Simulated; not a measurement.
# The cost of calculations on SeO3

The system is a crystal of composition SeO3. A relaxation of cell and atoms at the r²SCAN level (16 atoms, 4×4×2 k mesh) took 6.6 min, on 8 threads of an Intel Xeon Platinum 8259CL (Cascade Lake). Every run below took under ten minutes.

Starting cell: 16 atoms, space group P2_12_12_1, edges of 5.582, 6.126 and 9.452 Å, angles of 90°, 20.20 Å³ per atom. Relaxations of cell and atoms, computed with an electronic-structure code. Settings: a 4×4×2 k mesh; no spin polarisation.
- LDA (plane waves to 420 eV with PAW (an earlier set)): 61 s on 8 threads of an AMD EPYC 9R45 (Zen 5); relaxed volume 13.56 Å³/atom, gap 2.43 eV
- PBEsol (plane waves to 420 eV with PAW (an earlier set)): 82 s on 8 threads of an AMD EPYC 9R45 (Zen 5); relaxed volume 16.57 Å³/atom, gap 2.69 eV
- r²SCAN (plane waves to 500 eV with PAW (an earlier set)): 6.6 min on 8 threads of an Intel Xeon Platinum 8259CL (Cascade Lake); relaxed volume 17.23 Å³/atom, gap 3.52 eV

No ratio to LDA is drawn for r²SCAN, since the runs differ in hardware and settings.

The r²SCAN run was launched with `dft run input.yaml --threads 8 --pin off --max-ram 22528MiB --backend cpu --events-out ev --progress --plain --runs-dir out`.

Each time is the wall time of a single run on a host shared with other jobs, which makes it rough. The program was a development build of December 2026, and later builds may differ in speed. Gaps are read on the k mesh, which can miss the band edges. The results hold for the settings shown, and need not be converged.
